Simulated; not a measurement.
# Timings for C4H12OSi: r²SCAN, CCSD(T) and more

C4H12OSi (SMILES COC(C)(C)[SiH3]) has 18 atoms, and is taken here as neutral and with spin multiplicity 1. A run at the CCSD(T)/def2-SVP level (148 basis functions) needed 2.8 min, on 2 threads of an AMD EPYC (Zen 3). Every run below took under five minutes.

Neighbour distances include: Si–C 1.93 Å, C–O 1.39 to 1.42 Å, C–C 1.52 to 1.53 Å, Si–H 1.49 to 1.50 Å. Single points, computed with an electronic-structure code. Each run used 2 threads of an AMD EPYC (Zen 3).
- MP2 (def2-TZVPP, 365 functions; 10 frozen orbitals): 66 s; energy −523.40111 hartree, correlation energy −1.07617 hartree
- CCSD(T) (def2-SVP, 148 functions; 10 frozen orbitals): 2.8 min; energy −522.93783 hartree, correlation energy −0.97752 hartree

No cost ratio is given, since the runs differ in settings.

Another geometry was used too. Neighbour distances include: Si–C 1.92 Å, C–O 1.41 to 1.43 Å, C–C 1.53 Å, Si–H 1.46 to 1.47 Å. Single point, run with an electronic-structure code. Settings: def2-SVP (148 functions); no search from other starts. r²SCAN-D4 took 13 s on 2 threads of an AMD EPYC (Zen 3). Result: energy −523.90392 hartree, HOMO–LUMO gap 6.67 eV.

The CCSD(T)/def2-SVP run was launched with `dft run input.yaml --threads 2 --pin off --max-ram 5220MiB --events-out events.jsonl --progress --plain --runs-dir runs`.

Each time is the wall time of a single run on a shared host, where other jobs can slow it. The program was a development build of December 2026, and later builds may differ in speed. Unless noted, its times include a search for a lower state from other starts. Results belong to these settings; their convergence is not shown here.
